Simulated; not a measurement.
# Timings for C2H5BN2: LDA, CCSD(T) and more

C2H5BN2 (SMILES B1C=NCN1) has 10 atoms, and is taken here as neutral and with spin multiplicity 1. A run at the CCSD(T)/def2-TZVPP level (225 basis functions) needed 4.0 min, on 2 threads of an AMD EPYC. Every run below took under five minutes.

Neighbour distances include: C–N 1.28 to 1.45 Å, B–N 1.39 Å, B–C 1.57 Å, N–H 1.00 Å. Single points, computed with an electronic-structure code. Hardware for each run: 2 threads of an AMD EPYC.

| Method | Basis | Energy (hartree) | Correlation energy (hartree) | HOMO–LUMO gap (eV) | Dipole (D) | Wall time | Notes |
| --- | --- | --- | --- | --- | --- | --- | --- |
| LDA | def2-TZVPP (225 functions) | −211.77761 | – | 3.68 | – | 3.0 s |  |
| revPBE-D4 | def2-TZVPP (225 functions) | −213.63635 | – | 3.81 | – | 4.9 s |  |
| B97M-V | def2-TZVPP (225 functions) | −213.66688 | – | 4.47 | – | 17 s |  |
| r²SCAN-D4 | def2-TZVPP (225 functions) | −213.54851 | – | 4.26 | 2.35 | 11 s | also forces |
| HSE06-D4 | def2-TZVPP (225 functions) | −213.41009 | – | 5.48 | – | 7.0 s |  |
| PBE0-D4 | def2-TZVPP (225 functions) | −213.42231 | – | 6.27 | – | 6.5 s |  |
| r²SCANh-D4 | def2-TZVPP (225 functions) | −213.53801 | – | 5.18 | – | 11 s |  |
| PBE-QIDH | def2-TZVPP (225 functions) | −213.38153 | – | – | – | 14 s | 5 frozen orbitals |
| MP2 | def2-QZVPP (435 functions) | −213.21695 | −0.87900 | – | – | 57 s | 5 frozen orbitals |
| RPA@PBE | def2-TZVPP (225 functions) | −213.60546 | −1.32782 | – | – | 14 s | 5 frozen orbitals |
| CCSD(T) | def2-TZVPP (225 functions) | −213.21985 | −0.89165 | – | – | 4.0 min | 5 frozen orbitals |

With matching settings and hardware, PBE-QIDH/def2-TZVPP took about 4.4 times as long as LDA/def2-TZVPP, RPA@PBE/def2-TZVPP about 4.4 times and CCSD(T)/def2-TZVPP about 79 times. No ratio to LDA/def2-TZVPP is drawn for r²SCAN-D4/def2-TZVPP or MP2/def2-QZVPP, since the runs differ in settings.

The CCSD(T)/def2-TZVPP run was launched with `dft run in.yaml --threads 2 --pin off --events-out ev --progress --plain --max-ram 4352MiB`.

Times are wall-clock times, each measured once on a shared host, where other jobs can slow it. The program was a development build of December 2026, and later builds may differ in speed. Unless noted, its times include a search for a lower state from other starts. Results belong to these settings; their convergence is not shown here.
